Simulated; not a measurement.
# C45H50O10 at 2 levels of theory: results, times and hardware

C45H50O10 (SMILES COc1cc2c(OC)cc1Cc1cc(OC)c(cc1OC)Cc1cc(OC)c(cc1OC)Cc1cc(OC)c(cc1OC)Cc1cc(OC)c(cc1OC)C2) has 105 atoms, and is taken here as neutral and with spin multiplicity 3, which need not be its ground state. A run at the PBE0-D4/def2-SVP level (1020 basis functions) needed 27 s, on one NVIDIA H100 GPU and 11 threads of an AMD EPYC 7R13 (Zen 3). Every run below took under a minute.

Neighbour distances: C–O 1.37 to 1.41 Å, C–C 1.40 to 1.52 Å, C–H 1.10 to 1.12 Å. Single points, computed with an electronic-structure code. Settings: def2-SVP (1020 functions); unrestricted; no search from other starts; density fitting. Hardware for each run: one NVIDIA H100 GPU and 11 threads of an AMD EPYC 7R13 (Zen 3).
- PBE-D4 (started from an earlier run): 24 s; energy −2492.26419 hartree
- PBE0-D4: 27 s; energy −2492.41887 hartree

No ratio is drawn from the two times, since the runs differ in settings.

The PBE0-D4 run was launched with `dft run in.yaml --threads 11 --pin off --events-out ev --progress --plain --max-ram 174080MiB --backend cuda --devices 0, --max-vram 75GiB`.

Each time is the wall time of a single run on a shared host, where other jobs can slow it. The program was a development build of December 2026, and later builds may differ in speed. Results belong to these settings; their convergence is not shown here.
